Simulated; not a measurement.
# C2FLiS: results and run times by method

C2FLiS (SMILES [F][Li-][C+]=C=S) has 5 atoms, and is taken here as neutral and with spin multiplicity 3, which need not be its ground state. A run at the r²SCAN-D4/def2-SVP level (69 basis functions) finished in 4.5 s, on 1 thread of an Arm Neoverse V1. Every run below took under ten seconds.

Neighbour distances: C–S 1.60 Å, C–C 1.26 Å, Li–F 1.60 Å, Li–C 2.04 Å. Single points, computed with an electronic-structure code. Settings: unrestricted. Hardware for each run: 1 thread of an Arm Neoverse V1.
- r²SCAN-D4 (def2-SVP, 69 functions; no search from other starts): 4.5 s; energy −581.28770 hartree
- HF (STO-3G, 29 functions): 2.0 s; energy −573.22195 hartree

No ratio is drawn from the two times, since the runs differ in settings. ⟨S²⟩ of the unrestricted determinant reaches 2.34, against 2.00 for a pure spin state.

The r²SCAN-D4/def2-SVP run was launched with `dft run input.yaml --threads 1 --pin off --max-ram 2610MiB --events-out events.jsonl --progress --plain --runs-dir runs`.

Each time is the wall time of a single run on a host shared with other jobs, which makes it rough. The times of the program are those of a development build of December 2026. Unless noted, its times include a search for a lower state from other starts. Results belong to these settings; their convergence is not shown here.
